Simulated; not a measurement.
# CHGaPZn at 2 levels of theory: results, times and hardware

CHGaPZn (SMILES [Ga][C]1[PH][Zn]1) has 5 atoms, and is taken here as neutral and with spin multiplicity 2. A run at the r²SCAN-D4/def2-SVP level (100 basis functions) took 4.8 s, on 2 threads of an Intel Xeon Platinum 8259CL (Cascade Lake). Every run below took under a minute.

Neighbour distances include: Zn–P 2.69 Å, Ga–C 2.12 Å, Zn–C 2.20 Å, C–P 1.68 Å. Single points, run with an electronic-structure code. Settings: unrestricted. Each one ran with 2 threads of an Intel Xeon Platinum 8259CL (Cascade Lake).
- r²SCAN-D4 (def2-SVP, 100 functions; no search from other starts): 4.8 s; energy −4083.50144 hartree
- HF (STO-3G, 51 functions): 53 s; energy −4033.23798 hartree

No cost ratio is given, since the runs differ in settings. ⟨S²⟩ of the unrestricted determinant reaches 3.30, against 0.75 for a pure spin state.

The r²SCAN-D4/def2-SVP run was launched with `dft run input.yaml --threads 2 --pin off --max-ram 4350MiB --events-out events.jsonl --progress --plain --runs-dir runs`.

Each time is the wall time of a single run on a host shared with other jobs, which makes it rough. The program was a development build of December 2026, and later builds may differ in speed. Unless noted, its times include a search for a lower state from other starts. Results belong to these settings; their convergence is not shown here.
